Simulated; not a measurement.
# The cost of calculations on Cu16Al16S31

The system is a supercell of composition Cu16Al16S31 with a charge of +2 per cell. A run at the HSE06 level (63 atoms, 1×1×1 shifted k mesh) took 19 s, on one NVIDIA GB200 GPU and 8 threads of an Arm Neoverse V2.

Cell: 63 atoms, edges of 10.509, 10.509 and 10.460 Å, angles of 90°, 18.34 Å³ per atom. Single point with forces, populations and analysis of states, run with an electronic-structure code. Settings: plane waves to 420 eV with PAW; a 1×1×1 shifted k mesh; no spin polarisation; symmetry off. HSE06 took 19 s on one NVIDIA GB200 GPU and 8 threads of an Arm Neoverse V2. Result: gap 2.49 eV, largest force 0.733 eV/Å.

The forces show that the atoms are well away from equilibrium.

Starting cell: 63 atoms, edges of 10.509, 10.509 and 10.460 Å, angles of 90°, 18.34 Å³ per atom. Its atoms' positions may differ from those above. Relaxation of the atoms, computed with an electronic-structure code. Further output: populations. Settings: plane waves to 420 eV with PAW; a 1×1×1 shifted k mesh; no spin polarisation; symmetry off. PBEsol took 8.9 s on one NVIDIA GB200 GPU and 8 threads of an Arm Neoverse V2. Result: gap 1.58 eV.

The HSE06 run was launched with `dft run in.yaml --threads 8 --pin off --max-ram 118750MiB --runs-dir r --events-out ev --progress --plain --backend cuda --devices 0, --max-vram 170GiB`.

Times are wall-clock times, each measured once on a host shared with other jobs, which makes it rough. Other jobs may have used the GPU too. The program was a development build of December 2026, and later builds may differ in speed. Gaps lie between the cell's highest filled and lowest empty level on the k mesh. The results hold for the settings shown, and need not be converged.
